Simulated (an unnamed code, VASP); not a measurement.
# What HSE06 cost for Li2ZnCl4

The system is a crystal of composition Li2ZnCl4. A run at the HSE06 level (14 atoms, 4×4×4 k mesh) needed 6.0 min in the unnamed code, on 4 threads of an Arm Neoverse V1.

Cell: 14 atoms, space group Fd-3m, edges of 7.296 Å, angles of 60°, 19.61 Å³ per atom. Single points with forces, stress, DOS, Bader charges, populations and fields on a grid, computed with the unnamed code. Settings: no spin polarisation. Each run used 4 threads of an Arm Neoverse V1.
- r²SCAN (plane waves to 500 eV with PAW (an earlier set); 6×6×6 mesh; also bands on a path): 68 s; gap 4.95 eV, pressure 0.0 GPa, largest force 0.002 eV/Å
- HSE06 (plane waves to 420 eV with PAW (an earlier set); 4×4×4 mesh; also bands on a path): 6.0 min; gap 5.81 eV, pressure 0.6 GPa, largest force 0.087 eV/Å
- PBE0 (plane waves to 420 eV with PAW (an earlier set); 4×4×4 mesh): 2.1 min; gap 6.54 eV, pressure 0.5 GPa, largest force 0.076 eV/Å

No ratio to r²SCAN is drawn for HSE06 or PBE0, since the runs differ in settings.

Another cell: 14 atoms, space group Fd-3m, edges of 7.316 Å, angles of 60°, 19.77 Å³ per atom. Single points with forces and stress, run with VASP 6.6.1. Settings: plane waves to 520 eV with PAW (Cl, Li_sv, Zn); a 5×5×5 k mesh; no spin polarisation.
- PBE: gap 4.20 eV, largest force 0.017 eV/Å
- r²SCAN (also field gradients): gap 4.88 eV, largest force 0.108 eV/Å

The gap is 0.68 eV wider with r²SCAN than with PBE.

Starting cell: 14 atoms, space group Fd-3m, edges of 7.316 Å, angles of 60°, 19.77 Å³ per atom. Relaxation of cell and atoms, computed with the unnamed code. Settings: plane waves to 500 eV with PAW (an earlier set); a 6×6×6 k mesh; no spin polarisation. r²SCAN took 56 s on 4 threads of an Arm Neoverse V1. Result: relaxed volume 19.61 Å³/atom, gap 4.95 eV.

The HSE06 run was launched with `dft run input.yaml --threads 4 --pin off --max-ram 10240MiB --backend cpu --events-out ev --progress --plain --runs-dir out`.

Times are wall-clock times, each measured once on a host shared with other jobs, which makes it rough. The unnamed code was a development build of December 2026, and later builds may differ in speed. Gaps are read on the k mesh, which can miss the band edges. The results hold for the settings shown, and need not be converged.
